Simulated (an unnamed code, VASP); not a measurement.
# The cost of calculations on In15AlP15

The system is a supercell of composition In15AlP15. A run at the PBE0 level (31 atoms, 1×1×1 k mesh) finished in 8.6 min in VASP, on one NVIDIA H100 GPU and 4 MPI ranks on an AMD EPYC 7R13 (Zen 3).

Cell: 31 atoms, edges of 10.233 Å, angles of 109.5°, 26.61 Å³ per atom. Single points with forces, stress, populations and fields on a grid, run with VASP 6.6.1. Settings: plane waves to 400 eV with PAW (Al, In_d, P); a 1×1×1 k mesh; spin-polarised; total moment held.
- PBE: 9.2 min with 1 MPI rank on a virtual AMD Turin; pressure −0.4 GPa, largest force 0.017 eV/Å, net moment 1.00 μB
- PBE0 (PRECFOCK = Fast): 8.6 min on one NVIDIA H100 GPU and 4 MPI ranks on an AMD EPYC 7R13 (Zen 3); pressure −2.9 GPa, largest force 0.200 eV/Å, net moment 1.00 μB

No ratio is drawn from the two times, since the runs differ in hardware and settings. The time of PBE0 includes a first step with PBE, which took 2.8 min. A busy host probably lengthened the run of PBE.

Cell: 31 atoms, edges of 10.233 Å, angles of 109.5°, 26.61 Å³ per atom. Its atoms' positions may differ from those above. Single points with forces, computed with the unnamed code. Settings: spin-polarised; total moment held. Hardware for each run: 8 threads of an Arm Neoverse V2.
- PBE (plane waves to 420 eV with PAW (an earlier set); 2×2×2 shifted mesh): no gap, largest force 0.086 eV/Å, net moment 1.00 μB
- r²SCAN (plane waves to 500 eV with PAW (an earlier set); 1×1×1 shifted mesh): gap 0.42 eV, largest force 0.172 eV/Å, net moment 1.00 μB

Each step of the PBE0 run was launched with `mpirun -np 4 vasp_gam > vasp.out`.

Times are wall-clock times, each measured once on a shared host, where other jobs can slow it. Other jobs may have used the GPU too. The unnamed code was a development build of December 2026. Gaps lie between the cell's highest filled and lowest empty level on the k mesh. The 1×1×1 mesh is coarse, and a denser one would cost more. Results belong to these settings; their convergence is not shown here.
